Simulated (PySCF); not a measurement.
# Timings for CH8AlB2N: PBE, CCSD(T) and more

CH8AlB2N has 13 atoms, and is taken here with a charge of +1 and with spin multiplicity 2. A run at the CCSD(T)/6-31G* level (90 basis functions) finished in 91 s in PySCF, on 1 thread of an Intel Xeon 6975P-C (Granite Rapids). Every run below took under five minutes.

Neighbour distances include: Al–N 1.77 Å, Al–B 2.20 to 2.36 Å, B–C 1.55 Å, B–B 1.47 Å. Single points, computed with PySCF 2.14.0. Settings: 6-31G* (90 functions); unrestricted. Each run used 1 thread of an Intel Xeon 6975P-C (Granite Rapids).

| Method | Energy (hartree) | Correlation energy (hartree) | Wall time | Notes |
| --- | --- | --- | --- | --- |
| PBE | −389.10968 | – | 45 s |  |
| SVWN5 | −386.97226 | – | 25 s |  |
| M06-L | −389.44606 | – | 2.0 min |  |
| r²SCAN | −389.34066 | – | 80 s |  |
| B3LYP | −389.49223 | – | 38 s |  |
| PBE0 | −389.15521 | – | 39 s |  |
| CCSD(T) | −388.49882 | −0.56610 | 91 s | 9 frozen orbitals |

With matching settings and hardware, r²SCAN took about 1.8 times as long as PBE, PBE0 about 0.87 times and CCSD(T) about 2.0 times. A ratio under one can come from fewer iterations or a quieter host.

The CCSD(T) run was launched with `OMP_NUM_THREADS=1 python input.py`.

Times are wall-clock times, each measured once on a host shared with other jobs, which makes it rough. Results belong to these settings; their convergence is not shown here.
